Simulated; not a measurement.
# How long does CCSD(T) take for C2H6B4?

C2H6B4 has 12 atoms, and is taken here as neutral and with spin multiplicity 1. A run at the CCSD(T)/def2-TZVPP level (270 basis functions) took 1.8 min, on 4 threads of an Arm Neoverse V2, building on an earlier run.

Neighbour distances: B–C 1.63 Å, B–B 1.72 Å, C–H 1.10 Å, B–H 1.20 Å. Single points, computed with an electronic-structure code. Settings: no search from other starts. Each run used 4 threads of an Arm Neoverse V2.

| Method | Basis | Energy (hartree) | Correlation energy (hartree) | HOMO–LUMO gap (eV) | Wall time | Notes |
| --- | --- | --- | --- | --- | --- | --- |
| BLYP-D4 | def2-TZVP (222 functions) | −179.20193 | – | 6.33 | 1.9 s | started from an earlier run |
| PBE-D4 | def2-TZVP (222 functions) | −179.03833 | – | 6.38 | 1.6 s | started from an earlier run |
| r²SCAN-D4 | def2-TZVP (222 functions) | −179.19044 | – | 6.82 | 2.9 s | started from an earlier run |
| HF | 6-31G (66 functions) | −177.83488 | – | 14.12 | 0.25 s |  |
| HSE06-D4 | def2-TZVP (222 functions) | −179.06403 | – | 7.53 | 2.2 s | started from an earlier run |
| PBE0-D4 | def2-TZVP (222 functions) | −179.07771 | – | 8.31 | 3.0 s | started from an earlier run; also forces |
| ωB97M-V | def2-TZVP (222 functions) | −179.20860 | – | 12.00 | 6.5 s | started from an earlier run |
| MP2 | def2-TZVP (222 functions) | −178.75906 | −0.75761 | – | 1.9 s | 6 frozen orbitals; started from an earlier run |
| RPA@PBE | def2-TZVP (222 functions) | −179.19516 | −1.23450 | – | 3.7 s | 6 frozen orbitals; started from an earlier run |
| CCSD(T) | def2-TZVPP (270 functions) | −178.84025 | −0.83750 | – | 1.8 min | 6 frozen orbitals; started from an earlier run |

No ratio to PBE-D4/def2-TZVP is drawn for the higher levels, because of different settings or a start from an earlier run.

The CCSD(T)/def2-TZVPP run was launched with `dft run in.yaml --threads 4 --pin off --events-out ev --progress --plain --max-ram 8704MiB`.

Times are wall-clock times, each measured once on a host shared with other jobs, which makes it rough. The times of the program are those of a development build of December 2026. The results hold for the settings shown, and need not be converged.
